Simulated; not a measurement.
# What HF and r²SCAN cost for C3H7BZn

C3H7BZn has 12 atoms, and is taken here as neutral and with spin multiplicity 1. A run at the r²SCAN-D4/def2-SVP level (122 basis functions) needed 2.5 s, on 2 threads of an Arm Neoverse V2. Every run below took under ten seconds.

Neighbour distances include: Zn–B 2.11 Å, C–C 1.54 Å, B–C 1.61 Å, C–H 1.09 to 1.10 Å. Single points, computed with an electronic-structure code. Each run used 2 threads of an Arm Neoverse V2.

| Method | Basis | Energy (hartree) | Wall time | Notes |
| --- | --- | --- | --- | --- |
| r²SCAN-D4 | def2-SVP (122 functions) | −1922.24793 | 2.5 s | no search from other starts |
| HF | STO-3G (45 functions) | −1897.88326 | 1.4 s |  |

No cost ratio is given, since the runs differ in settings.

The r²SCAN-D4/def2-SVP run was launched with `dft run input.yaml --threads 2 --pin off --max-ram 4350MiB --events-out events.jsonl --progress --plain --runs-dir runs`.

Each time is the wall time of a single run on a shared host, where other jobs can slow it. The times of the program are those of a development build of December 2026. Unless noted, its times include a search for a lower state from other starts. The results hold for the settings shown, and need not be converged.
